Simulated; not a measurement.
# Timings for C3H4OS: LDA, CCSD(T) and more

C3H4OS (SMILES OCC#CS) has 9 atoms, and is taken here as neutral and with spin multiplicity 1. A run at the CCSD(T)/def2-TZVPP level (222 basis functions) took 2.3 min, on 2 threads of an Arm Neoverse V1. Every run below took under five minutes.

Neighbour distances include: C–S 1.68 Å, C–O 1.41 Å, C–C 1.21 to 1.45 Å, S–H 1.35 Å. Single points, run with an electronic-structure code. Each run used 2 threads of an Arm Neoverse V1.

| Method | Basis | Energy (hartree) | Correlation energy (hartree) | HOMO–LUMO gap (eV) | Dipole (D) | Wall time | Notes |
| --- | --- | --- | --- | --- | --- | --- | --- |
| LDA | def2-TZVPP (222 functions) | −587.16508 | – | 4.57 | – | 1.6 s |  |
| revPBE-D4 | def2-TZVPP (222 functions) | −590.04511 | – | 4.57 | – | 2.8 s |  |
| B97M-V | def2-TZVPP (222 functions) | −590.02782 | – | 5.09 | – | 13 s |  |
| r²SCAN-D4 | def2-TZVPP (222 functions) | −590.01577 | – | 5.06 | 0.87 | 6.5 s | also forces |
| HSE06-D4 | def2-TZVPP (222 functions) | −589.77615 | – | 5.91 | – | 4.2 s |  |
| PBE0-D4 | def2-TZVPP (222 functions) | −589.79368 | – | 6.69 | – | 3.8 s |  |
| r²SCANh-D4 | def2-TZVPP (222 functions) | −590.00275 | – | 5.84 | – | 6.5 s |  |
| PBE-QIDH | def2-TZVPP (222 functions) | −589.67105 | – | – | – | 7.5 s | 9 frozen orbitals |
| MP2 | def2-QZVPP (418 functions) | −589.30344 | −0.94729 | – | – | 27 s | 9 frozen orbitals |
| RPA@PBE | def2-TZVPP (222 functions) | −589.68915 | −1.40707 | – | – | 7.5 s | 9 frozen orbitals |
| CCSD(T) | def2-TZVPP (222 functions) | −589.29197 | −0.95540 | – | – | 2.3 min | 9 frozen orbitals |

On like hardware and at like settings, PBE-QIDH/def2-TZVPP took about 4.6 times as long as LDA/def2-TZVPP, RPA@PBE/def2-TZVPP about 4.6 times and CCSD(T)/def2-TZVPP about 85 times. No ratio to LDA/def2-TZVPP is drawn for r²SCAN-D4/def2-TZVPP or MP2/def2-QZVPP, since the runs differ in settings.

The CCSD(T)/def2-TZVPP run was launched with `dft run in.yaml --threads 2 --pin off --events-out ev --progress --plain --max-ram 4352MiB`.

Times are wall-clock times, each measured once on a shared host, where other jobs can slow it. The program was a development build of December 2026, and later builds may differ in speed. Unless noted, its times include a search for a lower state from other starts. Results belong to these settings; their convergence is not shown here.
